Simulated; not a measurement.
FeGa63As64: results and run times by method

The system is a supercell of composition FeGa63As64 with a charge of +1 per cell. A run at the HSE06 level (128 atoms, 1×1×1 shifted k mesh) needed 4.4 min, on one NVIDIA GB200 GPU and 8 threads of an Arm Neoverse V2. Every run below took under five minutes.

Cell: 128 atoms, edges of 16.009 Å, angles of 60°, 22.67 Å³ per atom. Single point with forces, populations and analysis of states, run with an electronic-structure code. Settings: plane waves to 420 eV with PAW; a 1×1×1 shifted k mesh; no spin polarisation; symmetry off. HSE06 took 4.4 min on one NVIDIA GB200 GPU and 8 threads of an Arm Neoverse V2. Result: largest force 0.391 eV/Å.

At one k point in this cell, the results of HSE06 may be off.

Starting cell: 128 atoms, edges of 16.009 Å, angles of 60°, 22.67 Å³ per atom. Its atoms' positions may differ from those above. Relaxation of the atoms, computed with an electronic-structure code. Further output: populations. Settings: plane waves to 420 eV with PAW; a 1×1×1 shifted k mesh; no spin polarisation; symmetry off. PBEsol took 14 s on one NVIDIA GB200 GPU and 8 threads of an Arm Neoverse V2. Result: gap 0.41 eV.

The HSE06 run was launched with:
    dft run in.yaml --threads 8 --pin off --max-ram 118750MiB --runs-dir r --events-out ev --progress --plain --backend cuda --devices 0, --max-vram 170GiB

Times are wall-clock times, each measured once on a host shared with other jobs, which makes it rough. Other jobs may have used the GPU too. The times of the program are those of a development build of December 2026. Gaps lie between the cell's highest filled and lowest empty level on the k mesh. Results belong to these settings; their convergence is not shown here.
